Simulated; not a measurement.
# What PBE and CCSDT(Q) cost for GeOCl

GeOCl has 3 atoms, and is taken here as neutral and with spin multiplicity 2. A run at the CCSDT(Q)/cc-pVDZ level (59 basis functions) took 1.7 min, on 1 thread of an Arm Neoverse V1. Every run below took under five minutes.

Neighbour distances: Ge–Cl 2.17 Å, Ge–O 1.66 Å. Single points, computed with an electronic-structure code. Settings: cc-pVDZ (59 functions). Each run used 1 thread of an Arm Neoverse V1.

| Method | Energy (hartree) | Correlation energy (hartree) | Dipole (D) | Wall time | Notes |
| --- | --- | --- | --- | --- | --- |
| PBE | −2611.82701 | – | – | 6.5 s | unrestricted |
| r²SCAN | −2612.32234 | – | 2.15 | 6.5 s | unrestricted; also forces |
| HF | −2609.69858 | – | – | 4.6 s | unrestricted |
| B3LYP | −2612.45461 | – | – | 3.6 s | unrestricted |
| r²SCAN0 | −2612.27923 | – | – | 9.5 s | unrestricted |
| ωB97M-V | −2612.23885 | – | 2.28 | 19 s | unrestricted; also forces |
| B2PLYP | −2611.77223 | – | – | 10 s | 20 frozen orbitals; unrestricted |
| MP2 | −2610.05633 | −0.35775 | – | 8.0 s | 20 frozen orbitals; unrestricted; also forces |
| RPA@PBE | −2610.26772 | −0.63024 | – | 8.5 s | 20 frozen orbitals; unrestricted |
| SC-NEVPT2(5,7) | −2610.07276 | – | – | 29 s | frozen core; restricted open-shell |
| CCSD(T) | −2610.11466 | −0.41607 | – | 39 s | 20 frozen orbitals; unrestricted |
| CCSDT(Q) | −2610.12057 | −0.42198 | – | 1.7 min | 20 frozen orbitals; unrestricted |

No ratio to PBE is drawn for the higher levels, because of different settings or searches for a lower state. CCSDT(Q) lies 5.91 millihartree below CCSD(T). The T1 diagnostic reaches 0.096, so coupled cluster is less dependable here than usual.

The CCSDT(Q) run was launched with `dft run in.yaml --threads 1 --pin off --events-out ev --progress --plain --max-ram 2393MiB`.

Times are wall-clock times, each measured once on a host shared with other jobs, which makes it rough. The times of the program are those of a development build of December 2026. Unless noted, its times include a search for a lower state from other starts. Results belong to these settings; their convergence is not shown here.
